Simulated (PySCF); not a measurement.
# Timings for SiH2S2F2: PBE, B3LYP and more

SiH2S2F2 has 7 atoms, and is taken here with a charge of +1 and with spin multiplicity 2. A run at the B3LYP-D4/def2-TZVPP level (216 basis functions) needed 44 s in PySCF, on 1 thread of an Intel Xeon 6975P-C (Granite Rapids).

Neighbour distances: Si–S 2.10 Å, Si–F 1.58 Å, S–H 1.34 Å. Single points, run with PySCF 2.14.0. Settings: def2-TZVPP (216 functions); unrestricted; density fitting with def2-universal-jkfit. Hardware for each run: 1 thread of an Intel Xeon 6975P-C (Granite Rapids).
- PBE-D4: 65 s; energy −1286.06498 hartree
- B3LYP-D4: 44 s; energy −1286.79205 hartree
- PBE0-D4: 42 s; energy −1286.14328 hartree

No ratio to PBE-D4 is drawn for B3LYP-D4 or PBE0-D4, since the runs differ in settings.

The B3LYP-D4 run was launched with `OMP_NUM_THREADS=1 python job.py`.

Times are wall-clock times, each measured once on a shared host, where other jobs can slow it. Results belong to these settings; their convergence is not shown here.
